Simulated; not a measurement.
# The cost of calculations on GeSiNH7

GeSiNH7 has 10 atoms, and is taken here as neutral and with spin multiplicity 1. A geometry optimisation at the B3LYP-D4/def2-SVP level (99 basis functions) needed 26 s, on 2 threads of an Intel Xeon Platinum 8559C (Emerald Rapids). Every run below took under a minute.

Neighbour distances at the start include: Ge–Si 2.85 Å, Ge–N 1.85 Å, Si–N 1.73 Å, Ge–H 1.50 to 1.59 Å. Geometry optimisations, run with an electronic-structure code.

| Method | Basis | Energy (hartree) | Dipole (D) | Wall time | Hardware |
| --- | --- | --- | --- | --- | --- |
| LDA | def2-mTZVP (98 functions) | −2420.64722 | 1.04 | 20 s | 2 threads, Arm Neoverse V1 |
| B3LYP-D4 | def2-SVP (99 functions) | −2425.15417 | 0.98 | 26 s | 2 threads, Intel Xeon Platinum 8559C (Emerald Rapids) |

No ratio is drawn from the two times, since the runs differ in hardware and settings.

The B3LYP-D4/def2-SVP run was launched with `dft run input.yaml --threads 2 --pin off --max-ram 3072MiB --backend cpu --events-out ev --progress --plain --runs-dir out`.

Times are wall-clock times, each measured once on a host shared with other jobs, which makes it rough. The times of the program are those of a development build of December 2026. Unless noted, its times include a search for a lower state from other starts. The results hold for the settings shown, and need not be converged.
